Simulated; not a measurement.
# How long does r²SCAN take for NaCa4Lu3?

The system is a crystal of composition NaCa4Lu3. A run at the r²SCAN level (8 atoms, 8×8×2 k mesh) took 84 s, on 1 thread of an Arm Neoverse V2. Every run below took under five minutes.

Cell: 8 atoms, space group P4/mmm, edges of 3.607, 3.607 and 22.002 Å, angles of 90°, 35.78 Å³ per atom. Single points with forces and stress, run with an electronic-structure code. Settings: no spin polarisation. Hardware for each run: 1 thread of an Arm Neoverse V2.
- PBE (plane waves to 420 eV with PAW; 6×6×1 mesh): 13 s; no gap, pressure 0.0 GPa, largest force 0.018 eV/Å
- r²SCAN (plane waves to 500 eV with PAW; 8×8×2 mesh): 84 s; no gap, pressure 0.5 GPa, largest force 0.052 eV/Å

No cost ratio is given, since the runs differ in settings.

The r²SCAN run was launched with `dft run input.yaml --threads 1 --pin off --max-ram 2560MiB --backend cpu --events-out ev --progress --plain --runs-dir out`.

Times are wall-clock times, each measured once on a host shared with other jobs, which makes it rough. The times of the program are those of a development build of December 2026. The results hold for the settings shown, and need not be converged.
